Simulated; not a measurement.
# C2H8OSeSi: results and run times by method

C2H8OSeSi (SMILES CO[SiH2][Se]C) has 13 atoms, and is taken here as neutral and with spin multiplicity 1. A run at the CCSD(T)/def2-TZVPP level (295 basis functions) took 6.5 s, on one NVIDIA H100 GPU and 2 threads of an AMD EPYC 7R13 (Zen 3).

Neighbour distances include: Si–Se 2.26 Å, C–Se 1.96 Å, Si–O 1.64 Å, C–O 1.41 Å. Single points, computed with an electronic-structure code. Each run used one NVIDIA H100 GPU and 2 threads of an AMD EPYC 7R13 (Zen 3).

| Method | Basis | Energy (hartree) | Correlation energy (hartree) | HOMO–LUMO gap (eV) | Dipole (D) | Wall time | Notes |
| --- | --- | --- | --- | --- | --- | --- | --- |
| PBE-D4 | def2-TZVPP (295 functions) | −2846.71992 | – | 4.19 | 1.67 | 2.9 s | also forces |
| r²SCAN-D4 | def2-TZVPP (295 functions) | −2847.29793 | – | 4.74 | 1.81 | 2.9 s | also forces |
| PBE0-D4 | def2-TZVPP (295 functions) | −2846.84233 | – | 6.19 | – | 2.4 s |  |
| ωB97M-V | def2-TZVPP (295 functions) | −2847.18873 | – | 10.12 | 1.84 | 3.2 s | also forces |
| ωB97X-V | def2-TZVPP (295 functions) | −2847.10794 | – | 10.51 | – | 2.9 s |  |
| B2PLYP | def2-TZVPP (295 functions) | −2846.79515 | – | – | – | 2.3 s | 17 frozen orbitals |
| MP2 | def2-QZVPP (570 functions) | −2845.57070 | −1.34069 | – | – | 6.5 s | 17 frozen orbitals |
| CCSD(T) | def2-TZVPP (295 functions) | −2845.23695 | −1.07121 | – | – | 6.5 s | 17 frozen orbitals |

No ratio to PBE-D4/def2-TZVPP is drawn for the higher levels, because of different settings or a GPU on a shared host.

The CCSD(T)/def2-TZVPP run was launched with `dft run in.yaml --threads 2 --pin off --events-out ev --progress --plain --max-ram 22528MiB --backend cuda --devices 0, --max-vram 18GiB`.

Each time is the wall time of a single run on a shared host, where other jobs can slow it. Other jobs may have used the GPU too. The program was a development build of December 2026, and later builds may differ in speed. Unless noted, its times include a search for a lower state from other starts. Results belong to these settings; their convergence is not shown here.
